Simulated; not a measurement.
How long does CCSDT(Q) take for BSO?

BSO has 3 atoms, and is taken here with a charge of +1 and with spin multiplicity 5, which need not be its ground state. A run at the CCSDT(Q)/cc-pVDZ level (46 basis functions) finished in 2.0 min, on 1 thread of an Intel Xeon at 2.5 GHz. Every run below took under five minutes.

Neighbour distances: S–O 1.51 Å, B–S 1.76 Å. Single points, run with an electronic-structure code. Hardware for each run: 1 thread of an Intel Xeon at 2.5 GHz.

Method         Basis                   Energy (hartree)  Correlation energy (hartree)  Wall time  Notes
LDA            cc-pVDZ (46 functions)  −495.47493        –                             1.9 s      unrestricted
PBE            cc-pVDZ (46 functions)  −497.39124        –                             2.5 s      unrestricted
r²SCAN         cc-pVDZ (46 functions)  −497.60206        –                             6.0 s      unrestricted
HF             cc-pVDZ (46 functions)  −496.55763        –                             7.6 s      unrestricted
B3LYP          cc-pVDZ (46 functions)  −497.67923        –                             5.0 s      unrestricted
PBE0           cc-pVDZ (46 functions)  −497.41536        –                             4.8 s      unrestricted
ωB97M-V        cc-pVDZ (46 functions)  −497.60834        –                             14 s       unrestricted
B2PLYP         cc-pVDZ (46 functions)  −497.43604        –                             13 s       7 frozen orbitals; unrestricted
RPA@PBE        cc-pVDZ (46 functions)  −497.04795        −0.54059                      5.0 s      7 frozen orbitals; unrestricted
MRCISD+Q(4,7)  STO-3G (19 functions)   −491.05063        –                             3.3 s      frozen core; restricted open-shell
CCSD(T)        cc-pVDZ (46 functions)  −496.89525        −0.33762                      23 s       7 frozen orbitals; unrestricted
CCSDT(Q)       cc-pVDZ (46 functions)  −496.89876        −0.34113                      2.0 min    7 frozen orbitals; unrestricted

No ratio to PBE/cc-pVDZ is drawn for the higher levels, because of different settings or searches for a lower state. CCSDT(Q)/cc-pVDZ lies 3.51 millihartree below CCSD(T)/cc-pVDZ. The T1 diagnostic reaches 0.053, so coupled cluster is less dependable here than usual. A busy host probably lengthened several of these runs.

The CCSDT(Q)/cc-pVDZ run was launched with:
    dft run in.yaml --threads 1 --pin off --events-out ev --progress --plain --max-ram 2393MiB

Each time is the wall time of a single run on a shared host, where other jobs can slow it. The times of the program are those of a development build of December 2026. Unless noted, its times include a search for a lower state from other starts. The results hold for the settings shown, and need not be converged.
